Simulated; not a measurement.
Mo17CuHS36: results and run times by method

The system is a supercell of composition Mo17CuHS36. A run at the HSE06 level (55 atoms, 1×1×1 shifted k mesh) finished in 1.7 min, on one NVIDIA H100 GPU and 2 threads of an AMD EPYC 7R13 (Zen 3), building on an earlier run. Every run below took under five minutes.

Cell: 55 atoms, edges of 9.367, 9.367 and 12.083 Å, angles of 90°, 90° and 120°, 16.69 Å³ per atom. Single points with forces, run with an electronic-structure code. Settings: a 1×1×1 shifted k mesh; spin-polarised; total moment held. Each run used one NVIDIA H100 GPU and 2 threads of an AMD EPYC 7R13 (Zen 3).

Method  Basis                         Gap (eV)  Largest force (eV/Å)  Net moment (μB)  Wall time  Notes
PBE     PAW (an earlier set), 550 eV  0.19      0.024                 2.00             4.3 s
r²SCAN  PAW (an earlier set), 500 eV  0.29      0.359                 2.00             17 s
HSE06   PAW (an earlier set), 420 eV  –         0.629                 –                1.7 min    started from an earlier run; also populations, field gradients and analysis of states

No ratio to PBE is drawn for r²SCAN or HSE06, since the runs differ in settings. At one k point in this cell, the results of HSE06 may be off.

Times are wall-clock times, each measured once on a host shared with other jobs, which makes it rough. Other jobs may have used the GPU too. The program was a development build of December 2026, and later builds may differ in speed. With spin, its times can include a search for a lower state. Gaps lie between the cell's highest filled and lowest empty level on the k mesh. The 1×1×1 mesh is coarse, and a denser one would cost more. Results belong to these settings; their convergence is not shown here.
